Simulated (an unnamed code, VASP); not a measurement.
# How long does r²SCAN take for Cs2LiCl3?

The system is a crystal of composition Cs2LiCl3. A relaxation of cell and atoms at the r²SCAN+rVV10 level (6 atoms, 6×6×2 k mesh) needed 51 s in the unnamed code, on 2 threads of an AMD EPYC 9R45 (Zen 5).

Starting cell: 6 atoms, space group P-4m2, edges of 4.576, 4.576 and 9.934 Å, angles of 90°, 34.68 Å³ per atom. Relaxation of cell and atoms, computed with the unnamed code. Settings: plane waves to 500 eV with PAW; a 6×6×2 k mesh; no spin polarisation. r²SCAN+rVV10 took 51 s on 2 threads of an AMD EPYC 9R45 (Zen 5). Result: relaxed volume 34.59 Å³/atom, gap 3.83 eV.

The cell is the same as at the start above. Single point with forces and stress, run with VASP 6.6.1. Settings: plane waves to 750 eV with PAW (Cl, Cs_sv, Li_sv); a 6×6×2 k mesh; no spin polarisation; PBEsol with 1 MPI rank on an AMD EPYC (Zen 5). Result: gap 3.20 eV, pressure 0.1 GPa.

The r²SCAN+rVV10 run was launched with `dft run input.yaml --threads 2 --pin off --max-ram 2211MiB --backend cpu --events-out ev --progress --plain --runs-dir out`.

Times are wall-clock times, each measured once on a shared host, where other jobs can slow it. The unnamed code was a development build of December 2026, and later builds may differ in speed. Gaps are read on the k mesh, which can miss the band edges. The results hold for the settings shown, and need not be converged.
